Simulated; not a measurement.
# The cost of calculations on Ba2OsH6

The system is a crystal of composition Ba2OsH6. A relaxation of cell and atoms at the r²SCAN+rVV10 level (9 atoms, 6×6×6 k mesh) took 3.5 min, on 4 threads of an Arm Neoverse N1.

Starting cell: 9 atoms, space group Amm2, edges of 3.463, 9.028 and 9.028 Å, angles of 22.7°, 90° and 90°, 12.13 Å³ per atom. Relaxation of cell and atoms, computed with an electronic-structure code. Settings: plane waves to 500 eV with PAW; a 6×6×6 k mesh; no spin polarisation. r²SCAN+rVV10 took 3.5 min on 4 threads of an Arm Neoverse N1. Result: relaxed volume 12.46 Å³/atom, no gap.

Starting cell: 9 atoms, space group Amm2, edges of 3.750, 10.211 and 10.211 Å, angles of 19.8°, 90° and 90°, 14.72 Å³ per atom. Relaxation of cell and atoms, run with an electronic-structure code. Settings: plane waves to 420 eV with PAW; a 6×6×6 k mesh; no spin polarisation. PBEsol took 2.0 min on 4 threads of an Arm Neoverse V1. Result: relaxed volume 12.14 Å³/atom, no gap.

The r²SCAN+rVV10 run was launched with `dft run input.yaml --threads 4 --pin off --max-ram 4608MiB --backend cpu --events-out ev --progress --plain --runs-dir out`.

Times are wall-clock times, each measured once on a host shared with other jobs, which makes it rough. The times of the program are those of a development build of December 2026. Results belong to these settings; their convergence is not shown here.
